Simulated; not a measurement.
# CH3NaSi at 6 levels of theory: results, times and hardware

CH3NaSi has 6 atoms, and is taken here as neutral and with spin multiplicity 1. A run at the CCSD(T)/def2-TZVPP level (147 basis functions) needed 17 s, on 2 threads of an Arm Neoverse V2. Every run below took under a minute.

Neighbour distances include: Na–Si 2.76 Å, Si–C 1.78 Å, Na–C 2.44 Å, Si–H 1.59 Å. Single points, computed with an electronic-structure code. Settings: def2-TZVPP (147 functions). Each run used 2 threads of an Arm Neoverse V2.
- PBE-D4: 1.8 s; energy −491.34887 hartree
- r²SCAN-D4: 3.4 s; energy −491.58297 hartree
- B3LYP-D4: 2.4 s; energy −491.71140 hartree
- PBE0-D4: 2.0 s; energy −491.39288 hartree, HOMO–LUMO gap 3.57 eV
- ωB97M-V: 8.0 s; energy −491.60621 hartree
- CCSD(T) (7 frozen orbitals): 17 s; energy −490.87918 hartree, correlation energy −0.51922 hartree

At the same numerical settings on the same kind of machine, r²SCAN-D4 took about 1.9 times as long as PBE-D4, ωB97M-V about 4.5 times and CCSD(T) about 9.5 times.

The CCSD(T) run was launched with `dft run in.yaml --threads 2 --pin off --events-out ev --progress --plain --max-ram 4352MiB`.

Times are wall-clock times, each measured once on a host shared with other jobs, which makes it rough. The times of the program are those of a development build of December 2026. Unless noted, its times include a search for a lower state from other starts. Results belong to these settings; their convergence is not shown here.
